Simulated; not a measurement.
What r²SCAN and CCSD(T) cost for C4H5F2N

C4H5F2N (SMILES N#CCCC(F)F) has 12 atoms, and is taken here as neutral and with spin multiplicity 1. A run at the CCSD(T)/def2-SVP level (123 basis functions) took 23 s, on 2 threads of an Intel Xeon at 2.7 GHz. Every run below took under a minute.

Neighbour distances: C–F 1.36 Å, C–N 1.16 Å, C–C 1.46 to 1.54 Å, C–H 1.10 Å. Single points, computed with an electronic-structure code. Hardware for each run: 2 threads of an Intel Xeon at 2.7 GHz.

Method   Basis                       Energy (hartree)  Correlation energy (hartree)  Wall time  Notes
MP2      def2-TZVPP (287 functions)  −409.21294        −1.33508                      11 s       7 frozen orbitals
CCSD(T)  def2-SVP (123 functions)    −408.52208        −1.13093                      23 s       7 frozen orbitals

No ratio is drawn from the two times, since the runs differ in settings.

Another geometry was used too. Neighbour distances: C–F 1.36 Å, C–N 1.14 Å, C–C 1.44 to 1.53 Å, C–H 1.09 to 1.10 Å. Single point, run with an electronic-structure code. Settings: def2-SVP (123 functions); no search from other starts. r²SCAN-D4 took 2.1 s on 2 threads of an Intel Xeon at 2.7 GHz. Result: energy −409.33843 hartree.

The CCSD(T)/def2-SVP run was launched with:
    dft run input.yaml --threads 2 --pin off --max-ram 4350MiB --events-out events.jsonl --progress --plain --runs-dir runs

Each time is the wall time of a single run on a host shared with other jobs, which makes it rough. The times of the program are those of a development build of December 2026. Unless noted, its times include a search for a lower state from other starts. Results belong to these settings; their convergence is not shown here.
